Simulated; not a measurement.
What PBE and HSE06 cost for Ge3Si3N8

The system is a crystal of composition Ge3Si3N8. A run at the HSE06 level (14 atoms, 3×3×6 k mesh) took 58 s, on one NVIDIA H100 GPU and 2 threads of an AMD EPYC 7R13 (Zen 3).

Cell: 14 atoms, space group P-6, edges of 7.821, 7.821 and 2.990 Å, angles of 90°, 90° and 120°, 11.31 Å³ per atom. Single points with forces, stress and bands on a path, run with an electronic-structure code. Settings: no spin polarisation. Hardware for each run: one NVIDIA H100 GPU and 2 threads of an AMD EPYC 7R13 (Zen 3).

Method  Basis        k mesh  Gap (eV)  Pressure (GPa)  Largest force (eV/Å)  Wall time  Notes
PBE     PAW, 420 eV  6×6×8   3.27      6.1             0.161                 3.8 s
r²SCAN  PAW, 500 eV  6×6×8   3.79      0.0             0.004                 4.7 s      also fields on a grid
HSE06   PAW, 420 eV  3×3×6   4.82      −0.6            0.059                 58 s
PBE0    PAW, 420 eV  3×3×6   5.57      −0.8            0.061                 53 s       also fields on a grid

No ratio to PBE is drawn for r²SCAN, HSE06 or PBE0, since the runs differ in settings.

Starting cell: 14 atoms, space group P-6, edges of 7.891, 7.891 and 3.017 Å, angles of 90°, 90° and 120°, 11.62 Å³ per atom. Relaxation of cell and atoms, computed with an electronic-structure code. Settings: plane waves to 500 eV with PAW; a 6×6×8 k mesh; no spin polarisation. r²SCAN took 10 s on one NVIDIA H100 GPU and 2 threads of an AMD EPYC 7R13 (Zen 3). Result: relaxed volume 11.31 Å³/atom, gap 3.79 eV.

Each time is the wall time of a single run on a host shared with other jobs, which makes it rough. Other jobs may have used the GPU too. The program was a development build of December 2026, and later builds may differ in speed. Gaps are read on the k mesh, which can miss the band edges. Results belong to these settings; their convergence is not shown here.
